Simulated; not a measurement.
# What PBE and CCSD(T) cost for C2H7BOSi

C2H7BOSi (SMILES CC1([SiH3])BO1) has 12 atoms, and is taken here as neutral and with spin multiplicity 1. A run at the CCSD(T)/def2-TZVPP level (264 basis functions) finished in 39 s, on 4 threads of an AMD EPYC 9R45 (Zen 5). Every run below took under a minute.

Neighbour distances include: Si–C 1.87 Å, C–O 1.54 Å, B–O 1.33 Å, C–C 1.50 Å. Single points, computed with an electronic-structure code. Hardware for each run: 4 threads of an AMD EPYC 9R45 (Zen 5).

| Method | Basis | Energy (hartree) | Correlation energy (hartree) | HOMO–LUMO gap (eV) | Dipole (D) | Wall time | Notes |
| --- | --- | --- | --- | --- | --- | --- | --- |
| PBE-D4 | def2-TZVPP (264 functions) | −469.67337 | – | 4.91 | 1.34 | 1.0 s | also forces |
| r²SCAN-D4 | def2-TZVPP (264 functions) | −469.92168 | – | 5.50 | 1.42 | 1.6 s | also forces |
| PBE0-D4 | def2-TZVPP (264 functions) | −469.71831 | – | 7.17 | – | 1.1 s |  |
| ωB97M-V | def2-TZVPP (264 functions) | −469.94775 | – | 11.32 | 1.47 | 3.6 s | also forces |
| ωB97X-V | def2-TZVPP (264 functions) | −469.95326 | – | 11.71 | – | 2.6 s |  |
| B2PLYP | def2-TZVPP (264 functions) | −469.77865 | – | – | – | 2.0 s | 9 frozen orbitals |
| MP2 | def2-QZVPP (508 functions) | −469.22153 | −0.85371 | – | – | 8.0 s | 9 frozen orbitals |
| CCSD(T) | def2-TZVPP (264 functions) | −469.22860 | −0.87824 | – | – | 39 s | 9 frozen orbitals |

On like hardware and at like settings, r²SCAN-D4/def2-TZVPP took about 1.6 times as long as PBE-D4/def2-TZVPP, and ωB97M-V/def2-TZVPP about 3.6 times. No ratio to PBE-D4/def2-TZVPP is drawn for the other higher levels, since the runs differ in settings.

The CCSD(T)/def2-TZVPP run was launched with `dft run in.yaml --threads 4 --pin off --events-out ev --progress --plain --max-ram 10444MiB`.

Each time is the wall time of a single run on a shared host, where other jobs can slow it. The program was a development build of December 2026, and later builds may differ in speed. Unless noted, its times include a search for a lower state from other starts. Results belong to these settings; their convergence is not shown here.
